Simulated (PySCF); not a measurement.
How long does PBE0 take for C4H2F5S?

C4H2F5S (SMILES FC(F)(F)C(F)(F)C=C[S-]) has 12 atoms, and is taken here with a charge of −1 and with spin multiplicity 1. A TDDFT calculation at the PBE0/def2-SVPD level (238 basis functions) needed 28 s in PySCF, on 1 thread of an Intel Xeon 6975P-C (Granite Rapids).

Neighbour distances: C–S 1.67 Å, C–F 1.34 to 1.41 Å, C–C 1.37 to 1.54 Å, C–H 1.08 to 1.09 Å. TDDFT calculations with polarisability, computed with PySCF 2.14.0 (with in-house routines). Settings: def2-SVPD (238 functions); density fitting. Each run used 1 thread of an Intel Xeon 6975P-C (Granite Rapids).

Method   Lowest singlet excitation (eV)  HOMO–LUMO gap (eV)  Wall time  Notes
LC-ωPBE  3.77                            9.10                38 s       1 singlet and 2 triplets; Tamm–Dancoff
PBE0     3.38                            4.84                28 s       6 singlets and 2 triplets

No cost ratio is given, since the runs differ in settings.

Each time is the wall time of a single run on a host shared with other jobs, which makes it rough. The results hold for the settings shown, and need not be converged.
